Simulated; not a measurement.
# Timings for C2H6ClNOW: MP2 and CCSD(T)

C2H6ClNOW has 12 atoms, and is taken here as neutral and with spin multiplicity 1. A run at the CCSD(T)/def2-SVP level (136 basis functions) took 50 s, on 2 threads of an Intel Xeon Platinum 8259CL (Cascade Lake). Every run below took under a minute.

Neighbour distances include: W–Cl 2.32 Å, W–O 1.69 Å, W–N 1.91 Å, W–C 2.14 Å. Single points, run with an electronic-structure code. Settings: core potential. Hardware for each run: 2 threads of an Intel Xeon Platinum 8259CL (Cascade Lake).
- MP2 (def2-TZVPP, 306 functions; 9 frozen orbitals): 22 s; energy −736.08523 hartree, correlation energy −1.50455 hartree
- CCSD(T) (def2-SVP, 136 functions; 9 frozen orbitals): 50 s; energy −735.35572 hartree, correlation energy −1.21558 hartree

No cost ratio is given, since the runs differ in settings.

The CCSD(T)/def2-SVP run was launched with `dft run input.yaml --threads 2 --pin off --max-ram 6090MiB --events-out events.jsonl --progress --plain --runs-dir runs`.

Each time is the wall time of a single run on a host shared with other jobs, which makes it rough. The program was a development build of December 2026, and later builds may differ in speed. Unless noted, its times include a search for a lower state from other starts. Results belong to these settings; their convergence is not shown here.
